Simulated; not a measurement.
# Timings for GaSiNCl2: HF and r²SCAN

GaSiNCl2 (SMILES Cl[Si][N][Ga][Cl]) has 5 atoms, and is taken here as neutral and with spin multiplicity 3, which need not be its ground state. A run at the r²SCAN-D4/def2-SVP level (100 basis functions) took 4.5 s, on 1 thread of an Intel Xeon Platinum 8488C (Sapphire Rapids).

Neighbour distances: Ga–Cl 2.18 Å, Ga–N 1.95 Å, Si–Cl 2.04 Å, Si–N 1.63 Å. Single points, computed with an electronic-structure code. Settings: unrestricted. Each run used 1 thread of an Intel Xeon Platinum 8488C (Sapphire Rapids).
- r²SCAN-D4 (def2-SVP, 100 functions; no search from other starts): 4.5 s; energy −3188.75324 hartree
- HF (STO-3G, 50 functions): 14 s; energy −3149.53132 hartree

No ratio is drawn from the two times, since the runs differ in settings. ⟨S²⟩ of the unrestricted determinant reaches 2.37, against 2.00 for a pure spin state.

The r²SCAN-D4/def2-SVP run was launched with `dft run input.yaml --threads 1 --pin off --max-ram 2610MiB --events-out events.jsonl --progress --plain --runs-dir runs`.

Times are wall-clock times, each measured once on a host shared with other jobs, which makes it rough. The times of the program are those of a development build of December 2026. Unless noted, its times include a search for a lower state from other starts. The results hold for the settings shown, and need not be converged.
